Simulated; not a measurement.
The cost of calculations on C2H6O3W

C2H6O3W has 12 atoms, and is taken here as neutral and with spin multiplicity 3, which need not be its ground state. A run at the CCSD(T)/def2-SVP level (132 basis functions) took 6.5 min, on 2 threads of an Arm Neoverse V1.

Neighbour distances include: W–O 1.70 to 1.91 Å, W–C 2.06 Å, C–O 1.40 Å, O–H 0.96 Å. Single points, run with an electronic-structure code. Settings: unrestricted; core potential. Each run used 2 threads of an Arm Neoverse V1.

Method   Basis                       Energy (hartree)  Correlation energy (hartree)  Wall time  Notes
MP2      def2-TZVPP (295 functions)  −371.90090        −1.50790                      38 s       5 frozen orbitals
CCSD(T)  def2-SVP (132 functions)    −371.20129        −1.21212                      6.5 min    5 frozen orbitals

No ratio is drawn from the two times, since the runs differ in settings.

The CCSD(T)/def2-SVP run was launched with:
    dft run input.yaml --threads 2 --pin off --max-ram 6090MiB --events-out events.jsonl --progress --plain --runs-dir runs

Each time is the wall time of a single run on a shared host, where other jobs can slow it. The program was a development build of December 2026, and later builds may differ in speed. Unless noted, its times include a search for a lower state from other starts. Results belong to these settings; their convergence is not shown here.
